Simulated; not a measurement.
# What PBE and PBE0 cost for CH3F3NNb

CH3F3NNb has 9 atoms, and is taken here as neutral and with spin multiplicity 3, which need not be its ground state. A run at the PBE0-D4/def2-TZVP level (213 basis functions) took 20 s, on 4 threads of an Arm Neoverse V2. Every run below took under a minute.

Neighbour distances: Nb–F 1.87 Å, Nb–N 1.73 Å, C–N 1.42 Å, C–H 1.10 Å. Single points, computed with an electronic-structure code. Settings: def2-TZVP (213 functions); unrestricted; no search from other starts; core potential. Each one ran with 4 threads of an Arm Neoverse V2.

| Method | Energy (hartree) | Wall time | Notes |
| --- | --- | --- | --- |
| PBE-D4 | −451.06811 | 19 s | started from an earlier run |
| r²SCAN-D4 | −451.29606 | 19 s | started from an earlier run |
| PBE0-D4 | −451.02740 | 20 s |  |

No ratio to PBE-D4 is drawn for r²SCAN-D4 or PBE0-D4, because of different settings or a start from an earlier run.

The PBE0-D4 run was launched with `dft run in.yaml --threads 4 --pin off --events-out ev --progress --plain --max-ram 4787MiB`.

Each time is the wall time of a single run on a shared host, where other jobs can slow it. The times of the program are those of a development build of December 2026. The results hold for the settings shown, and need not be converged.
